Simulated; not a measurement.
# C3H5BrN2Si at 2 levels of theory: results, times and hardware

C3H5BrN2Si (SMILES [SiH3]c1nc[nH]c1Br) has 12 atoms, and is taken here as neutral and with spin multiplicity 1. A run at the r²SCAN-D4/def2-SVP level (145 basis functions) took 17 s, on 2 threads of an AMD EPYC (Zen 3). Every run below took under a minute.

Neighbour distances include: C–Br 1.87 Å, Si–C 1.88 Å, C–N 1.30 to 1.37 Å, C–C 1.37 Å. Single points, computed with an electronic-structure code. Each run used 2 threads of an AMD EPYC (Zen 3).
- r²SCAN-D4 (def2-SVP, 145 functions; no search from other starts): 17 s; energy −3089.73754 hartree, HOMO–LUMO gap 5.21 eV
- HF (STO-3G, 57 functions): 3.6 s; energy −3052.86605 hartree

No cost ratio is given, since the runs differ in settings.

The r²SCAN-D4/def2-SVP run was launched with `dft run input.yaml --threads 2 --pin off --max-ram 5220MiB --events-out events.jsonl --progress --plain --runs-dir runs`.

Each time is the wall time of a single run on a shared host, where other jobs can slow it. The times of the program are those of a development build of December 2026. Unless noted, its times include a search for a lower state from other starts. The results hold for the settings shown, and need not be converged.
